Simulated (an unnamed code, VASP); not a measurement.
# NaBrF4: results and run times by method

The system is a crystal of composition NaBrF4. A relaxation of cell and atoms at the r²SCAN+rVV10 level (6 atoms, 6×6×4 k mesh) needed 35 min in VASP, with 1 MPI rank on an AMD EPYC (Zen 5).

Starting cell: 6 atoms, space group P4/mmm, edges of 3.879, 3.879 and 5.276 Å, angles of 90°, 13.23 Å³ per atom. Relaxation of cell and atoms, computed with VASP 6.6.1. Settings: plane waves to 660 eV with PAW (Br, F, Na_pv); a 6×6×4 k mesh; no spin polarisation. r²SCAN+rVV10 took 35 min with 1 MPI rank on an AMD EPYC (Zen 5). Result: relaxed volume 12.88 Å³/atom, no gap.

The time of r²SCAN+rVV10 includes a first relaxation with PBE, which took 4.1 min.

Starting cell: 6 atoms, space group P1, edges of 3.840, 3.937 and 5.244 Å, angles of 91.1°, 89.8° and 89.5°, 13.21 Å³ per atom. Relaxation of cell and atoms, run with the unnamed code. Settings: plane waves to 420 eV with PAW; a 4×4×4 k mesh; no spin polarisation; PBEsol. Result: relaxed volume 15.28 Å³/atom, gap 2.98 eV.

Each step of the r²SCAN+rVV10 run was launched with `mpirun -np 1 vasp_std > vasp.out`.

Each time is the wall time of a single run on a host shared with other jobs, which makes it rough. Gaps are read on the k mesh, which can miss the band edges. Results belong to these settings; their convergence is not shown here.
